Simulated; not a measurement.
# Timings for CH4BIMg: HF and r²SCAN

CH4BIMg has 8 atoms, and is taken here as neutral and with spin multiplicity 1. A run at the r²SCAN-D4/def2-SVP level (92 basis functions) finished in 6.9 s, on 1 thread of an AMD EPYC (Zen 3).

Neighbour distances include: Mg–I 3.11 Å, B–I 2.11 Å, Mg–C 2.20 Å, Mg–B 2.25 Å. No bond of normal length joins CH2BIMg, H and H, which come within 0.82 Å. Single points, run with an electronic-structure code. Each one ran with 1 thread of an AMD EPYC (Zen 3).

| Method | Basis | Energy (hartree) | Wall time | Notes |
| --- | --- | --- | --- | --- |
| r²SCAN-D4 | def2-SVP (92 functions) | −562.98251 | 6.9 s | no search from other starts; core potential |
| HF | STO-3G (50 functions) | −7111.79519 | 1.7 s |  |

No cost ratio is given, since the runs differ in settings.

The r²SCAN-D4/def2-SVP run was launched with `dft run input.yaml --threads 1 --pin off --max-ram 2610MiB --events-out events.jsonl --progress --plain --runs-dir runs`.

Each time is the wall time of a single run on a host shared with other jobs, which makes it rough. The program was a development build of December 2026, and later builds may differ in speed. Unless noted, its times include a search for a lower state from other starts. The results hold for the settings shown, and need not be converged.
